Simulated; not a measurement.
# How long does CCSD(T) take for C2H12ClGeNSi2?

C2H12ClGeNSi2 has 19 atoms, and is taken here with a charge of +1 and with spin multiplicity 2. A run at the CCSD(T)/def2-TZVPP level (435 basis functions) took 2.9 min, on one NVIDIA H100 GPU and 4 threads of an AMD EPYC 7R13 (Zen 3). Every run below took under five minutes.

Neighbour distances include: Ge–N 1.86 Å, Si–Cl 2.07 Å, Si–N 1.70 to 1.75 Å, Si–C 1.87 Å. Single points, computed with an electronic-structure code. Settings: unrestricted. Each run used one NVIDIA H100 GPU and 4 threads of an AMD EPYC 7R13 (Zen 3).

| Method | Basis | Energy (hartree) | Correlation energy (hartree) | Wall time | Notes |
| --- | --- | --- | --- | --- | --- |
| PBE-D4 | def2-TZVPP (435 functions) | −3253.28997 | – | 14 s |  |
| r²SCAN-D4 | def2-TZVPP (435 functions) | −3254.10523 | – | 12 s |  |
| B3LYP-D4 | def2-TZVPP (435 functions) | −3254.40836 | – | 11 s |  |
| PBE0-D4 | def2-TZVPP (435 functions) | −3253.45544 | – | 8.0 s |  |
| ωB97M-V | def2-TZVPP (435 functions) | −3253.99585 | – | 12 s |  |
| B2PLYP | def2-TZVPP (435 functions) | −3253.39260 | – | 7.5 s | 27 frozen orbitals |
| MP2 | def2-QZVPP (830 functions) | −3251.46247 | −1.55029 | 29 s | 27 frozen orbitals |
| CCSD(T) | def2-TZVPP (435 functions) | −3251.19512 | −1.36349 | 2.9 min | 27 frozen orbitals |

No ratio to PBE-D4/def2-TZVPP is drawn for the higher levels, because of different settings or searches for a lower state.

The CCSD(T)/def2-TZVPP run was launched with `dft run in.yaml --threads 4 --pin off --events-out ev --progress --plain --max-ram 66560MiB --backend cuda --devices 0, --max-vram 37GiB`.

Each time is the wall time of a single run on a host shared with other jobs, which makes it rough. Other jobs may have used the GPU too. The times of the program are those of a development build of December 2026. Unless noted, its times include a search for a lower state from other starts. Results belong to these settings; their convergence is not shown here.
